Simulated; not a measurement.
# The cost of calculations on CHBFNS

CHBFNS (SMILES FC1=NBS1) has 6 atoms, and is taken here as neutral and with spin multiplicity 1. A geometry optimisation at the BHLYP-D4/def2-SVP level (79 basis functions) needed 31 s, on 1 thread of an Arm Neoverse V1. Every run below took under a minute.

Neighbour distances at the start include: C–S 1.78 Å, B–S 1.71 Å, C–F 1.42 Å, C–N 1.34 Å. Geometry optimisations, run with an electronic-structure code. Settings: def2-SVP (79 functions).
- PBE-D4: 22 s on 2 threads of an Arm Neoverse N1; energy −615.63908 hartree, dipole 1.02 D
- BHLYP-D4: 31 s on 1 thread of an Arm Neoverse V1; energy −615.93336 hartree, dipole 1.31 D

No ratio is drawn from the two times, since the runs differ in hardware and settings.

The BHLYP-D4 run was launched with `dft run input.yaml --threads 1 --pin off --max-ram 2048MiB --backend cpu --events-out ev --progress --plain --runs-dir out`.

Each time is the wall time of a single run on a shared host, where other jobs can slow it. The program was a development build of December 2026, and later builds may differ in speed. Unless noted, its times include a search for a lower state from other starts. The results hold for the settings shown, and need not be converged.
